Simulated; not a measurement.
CH2ClSiSn at 2 levels of theory: results, times and hardware

CH2ClSiSn (SMILES [SiH2]=[C]=[Sn-][Cl]) has 6 atoms, and is taken here with a charge of −1 and with spin multiplicity 1. A run at the r²SCAN-D4/def2-SVPD level (119 basis functions) finished in 2.4 s, on 2 threads of an Arm Neoverse V2.

Neighbour distances: Sn–Cl 2.66 Å, Sn–C 2.04 Å, Si–C 1.74 Å, Si–H 1.49 Å. Single points, computed with an electronic-structure code. Each one ran with 2 threads of an Arm Neoverse V2.

Method     Basis                      Energy (hartree)  Wall time  Notes
r²SCAN-D4  def2-SVPD (119 functions)  −1003.06345       2.4 s      no search from other starts; core potential
HF         STO-3G (52 functions)      −6741.79384       0.50 s

No ratio is drawn from the two times, since the runs differ in settings.

The r²SCAN-D4/def2-SVPD run was launched with:
    dft run input.yaml --threads 2 --pin off --max-ram 4350MiB --events-out events.jsonl --progress --plain --runs-dir runs

Times are wall-clock times, each measured once on a shared host, where other jobs can slow it. The times of the program are those of a development build of December 2026. Unless noted, its times include a search for a lower state from other starts. Results belong to these settings; their convergence is not shown here.
